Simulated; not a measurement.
# What LDA and CCSD(T) cost for SiPH3O2

SiPH3O2 has 7 atoms, and is taken here as neutral and with spin multiplicity 1. A run at the CCSD(T)/def2-TZVPP level (188 basis functions) finished in 49 s, on 2 threads of an Arm Neoverse V1.

Neighbour distances include: Si–P 2.48 Å, P–O 1.59 to 1.61 Å, Si–O 1.78 Å, P–H 1.62 Å. Single points, computed with an electronic-structure code. Each run used 2 threads of an Arm Neoverse V1.

| Method | Basis | Energy (hartree) | Correlation energy (hartree) | HOMO–LUMO gap (eV) | Dipole (D) | Wall time | Notes |
| --- | --- | --- | --- | --- | --- | --- | --- |
| LDA | def2-TZVPP (188 functions) | −779.71652 | – | 2.92 | – | 1.2 s |  |
| BLYP-D4 | def2-TZVPP (188 functions) | −783.19515 | – | 3.04 | – | 2.1 s |  |
| B97M-V | def2-TZVPP (188 functions) | −782.99575 | – | 3.40 | – | 9.5 s |  |
| r²SCAN-D4 | def2-TZVPP (188 functions) | −783.07732 | – | 3.32 | 1.01 | 5.5 s | also forces |
| HSE06-D4 | def2-TZVPP (188 functions) | −782.77472 | – | 4.08 | – | 3.4 s |  |
| LC-ωPBE | def2-TZVPP (188 functions) | −782.90586 | – | 9.44 | – | 2.7 s |  |
| PBE0-D4 | def2-TZVPP (188 functions) | −782.79463 | – | 4.84 | – | 2.9 s |  |
| PBE-QIDH | def2-TZVPP (188 functions) | −782.59318 | – | – | – | 5.5 s | 12 frozen orbitals |
| MP2 | def2-QZVPP (344 functions) | −782.06495 | −0.79891 | – | – | 16 s | 12 frozen orbitals |
| RPA@PBE | def2-TZVPP (188 functions) | −782.37224 | −1.19724 | – | – | 4.5 s | 12 frozen orbitals |
| CCSD(T) | def2-TZVPP (188 functions) | −782.03937 | −0.80011 | – | – | 49 s | 12 frozen orbitals |

At the same numerical settings on the same kind of machine, PBE-QIDH/def2-TZVPP took about 4.4 times as long as LDA/def2-TZVPP, RPA@PBE/def2-TZVPP about 3.6 times and CCSD(T)/def2-TZVPP about 39 times. No ratio to LDA/def2-TZVPP is drawn for r²SCAN-D4/def2-TZVPP or MP2/def2-QZVPP, since the runs differ in settings.

The CCSD(T)/def2-TZVPP run was launched with `dft run in.yaml --threads 2 --pin off --events-out ev --progress --plain --max-ram 4352MiB`.

Each time is the wall time of a single run on a shared host, where other jobs can slow it. The program was a development build of December 2026, and later builds may differ in speed. Unless noted, its times include a search for a lower state from other starts. The results hold for the settings shown, and need not be converged.
